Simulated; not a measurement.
# How long does r²SCAN take for C2H3AlGe?

C2H3AlGe has 7 atoms, and is taken here as neutral and with spin multiplicity 1. A run at the r²SCAN-D4/def2-SVP level (93 basis functions) needed 1.3 s, on 2 threads of an Arm Neoverse V2.

Neighbour distances include: Al–Ge 2.49 Å, Ge–C 1.98 Å, Al–C 2.30 Å, C–C 1.22 Å. Single points, computed with an electronic-structure code. Each one ran with 2 threads of an Arm Neoverse V2.
- r²SCAN-D4 (def2-SVP, 93 functions; no search from other starts): 1.3 s; energy −2396.85514 hartree
- HF (STO-3G, 40 functions): 0.14 s; energy −2367.15964 hartree

No ratio is drawn from the two times, since the runs differ in settings.

The r²SCAN-D4/def2-SVP run was launched with `dft run input.yaml --threads 2 --pin off --max-ram 4350MiB --events-out events.jsonl --progress --plain --runs-dir runs`.

Times are wall-clock times, each measured once on a shared host, where other jobs can slow it. The program was a development build of December 2026, and later builds may differ in speed. Unless noted, its times include a search for a lower state from other starts. Results belong to these settings; their convergence is not shown here.
